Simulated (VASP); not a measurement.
# What PBE and r²SCAN cost for ThS

The system is a crystal of composition ThS. A run at the r²SCAN level (2 atoms, 10×10×10 k mesh) took 5.2 min in VASP, with 1 MPI rank on an AMD EPYC (Zen 5).

Cell: 2 atoms, space group F-43m, edges of 4.501 Å, angles of 60°, 32.24 Å³ per atom. Single points with fields on a grid, run with VASP 6.6.1. Settings: no spin polarisation. Each run used 1 MPI rank on an AMD EPYC (Zen 5).
- PBE (plane waves to 500 eV with PAW (S, Th); 6×6×6 mesh): 21 s; no gap, pressure 0.0 GPa
- r²SCAN (plane waves to 800 eV with PAW (S, Th); 10×10×10 mesh): 5.2 min; gap 0.04 eV, pressure 0.2 GPa

No ratio is drawn from the two times, since the runs differ in settings. The time of r²SCAN includes a first step with PBE, which took 71 s.

Each step of the r²SCAN run was launched with `mpirun -np 1 vasp_std > vasp.out`.

Each time is the wall time of a single run on a host shared with other jobs, which makes it rough. Gaps are read on the k mesh, which can miss the band edges. The results hold for the settings shown, and need not be converged.
